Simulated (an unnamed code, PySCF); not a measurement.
# C4H9P at 3 levels of theory: results, times and hardware

C4H9P (SMILES CC1CP1C) has 14 atoms, and is taken here as neutral and with spin multiplicity 1.

Neighbour distances: C–P 1.85 to 1.86 Å, C–C 1.50 to 1.51 Å, C–H 1.08 to 1.09 Å. Single points, run with the unnamed code. Each run used 2 threads of an Intel Xeon at 2.7 GHz.
- r²SCAN-D4 (def2-SVP, 119 functions; no search from other starts): 2.6 s; energy −498.82470 hartree
- HF (STO-3G, 38 functions): 0.45 s; energy −491.76518 hartree

No cost ratio is given, since the runs differ in settings.

Another geometry was used too. Neighbour distances: C–P 1.85 to 1.86 Å, C–C 1.51 Å, C–H 1.08 to 1.09 Å. NMR calculation with field gradients, computed with PySCF 2.14.0 (with in-house routines). Settings: pcSseg-1 (137 functions); density fitting; PBE0. Result: mean C shielding 166.9 ppm, mean H shielding 30.87 ppm, HOMO–LUMO gap 7.85 eV.

The r²SCAN-D4/def2-SVP run was launched with `dft run input.yaml --threads 2 --pin off --max-ram 4350MiB --events-out events.jsonl --progress --plain --runs-dir runs`.

Each time is the wall time of a single run on a host shared with other jobs, which makes it rough. The unnamed code was a development build of December 2026, and later builds may differ in speed. Unless noted, its times include a search for a lower state from other starts. The results hold for the settings shown, and need not be converged.
